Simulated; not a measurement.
# What HF and r²SCAN cost for B2SiH4F

B2SiH4F (SMILES [BH][Si+]([BH3-])F) has 8 atoms, and is taken here as neutral and with spin multiplicity 2. A run at the r²SCAN-D4/def2-SVP level (80 basis functions) needed 5.7 s, on 1 thread of an Arm Neoverse V1. Every run below took under ten seconds.

Neighbour distances: Si–F 1.63 Å, B–Si 1.83 to 1.99 Å, B–H 1.16 to 1.20 Å. Single points, computed with an electronic-structure code. Settings: unrestricted. Each one ran with 1 thread of an Arm Neoverse V1.
- r²SCAN-D4 (def2-SVP, 80 functions; no search from other starts): 5.7 s; energy −441.01812 hartree
- HF (STO-3G, 28 functions): 0.40 s; energy −434.56451 hartree

No cost ratio is given, since the runs differ in settings.

The r²SCAN-D4/def2-SVP run was launched with `dft run input.yaml --threads 1 --pin off --max-ram 2610MiB --events-out events.jsonl --progress --plain --runs-dir runs`.

Each time is the wall time of a single run on a shared host, where other jobs can slow it. The times of the program are those of a development build of December 2026. Unless noted, its times include a search for a lower state from other starts. The results hold for the settings shown, and need not be converged.
